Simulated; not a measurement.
# Sr3O3: results and run times by method

Sr3O3 has 6 atoms, and is taken here as neutral and with spin multiplicity 1. A run at the CCSD(T)/def2-SVP level (111 basis functions) finished in 23 s, on 4 threads of an Arm Neoverse V2, building on an earlier run.

Neighbour distances: Sr–Sr 3.34 to 4.06 Å, Sr–O 2.19 to 2.32 Å, O–O 1.49 Å. Single points, computed with an electronic-structure code. Settings: no search from other starts; core potential; started from an earlier run. Each run used 4 threads of an Arm Neoverse V2.

| Method | Basis | Energy (hartree) | Correlation energy (hartree) | HOMO–LUMO gap (eV) | Dipole (D) | Wall time | Notes |
| --- | --- | --- | --- | --- | --- | --- | --- |
| BLYP-D4 | def2-TZVP (192 functions) | −317.94386 | – | 0.82 | – | 2.6 s |  |
| PBE-D4 | def2-TZVP (192 functions) | −317.83091 | – | 0.87 | 1.06 | 2.6 s | also forces |
| B97M-V | def2-TZVP (192 functions) | −318.02900 | – | 0.78 | – | 11 s |  |
| r²SCAN-D4 | def2-TZVP (192 functions) | −317.97993 | – | 0.98 | – | 4.7 s |  |
| PBE0-D4 | def2-TZVP (192 functions) | −317.77989 | – | 1.60 | – | 4.2 s |  |
| CCSD(T) | def2-SVP (111 functions) | −316.42667 | −0.88509 | – | – | 23 s | 3 frozen orbitals |

No ratio to PBE-D4/def2-TZVP is drawn for the higher levels, since the runs differ in settings.

The CCSD(T)/def2-SVP run was launched with `dft run in.yaml --threads 4 --pin off --events-out ev --progress --plain --max-ram 3916MiB`.

Each time is the wall time of a single run on a host shared with other jobs, which makes it rough. The times of the program are those of a development build of December 2026. Results belong to these settings; their convergence is not shown here.
